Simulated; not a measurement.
# The cost of calculations on C7H9B

C7H9B (SMILES BC1CC=C(C#C)C1) has 17 atoms, and is taken here as neutral and with spin multiplicity 1. A run at the r²SCAN-D4/def2-SVP level (157 basis functions) took 2.2 s, on 4 threads of an Arm Neoverse V1. Every run below took under ten seconds.

Neighbour distances: C–C 1.20 to 1.55 Å, B–C 1.57 Å, C–H 1.05 to 1.10 Å, B–H 1.17 Å. Single points, computed with an electronic-structure code. Each run used 4 threads of an Arm Neoverse V1.

| Method | Basis | Energy (hartree) | Wall time | Notes |
| --- | --- | --- | --- | --- |
| r²SCAN-D4 | def2-SVP (157 functions) | −296.48907 | 2.2 s | no search from other starts |
| HF | STO-3G (49 functions) | −291.33901 | 0.24 s |  |

No cost ratio is given, since the runs differ in settings.

The r²SCAN-D4/def2-SVP run was launched with `dft run input.yaml --threads 4 --pin off --max-ram 7830MiB --events-out events.jsonl --progress --plain --runs-dir runs`.

Each time is the wall time of a single run on a shared host, where other jobs can slow it. The program was a development build of December 2026, and later builds may differ in speed. Unless noted, its times include a search for a lower state from other starts. Results belong to these settings; their convergence is not shown here.
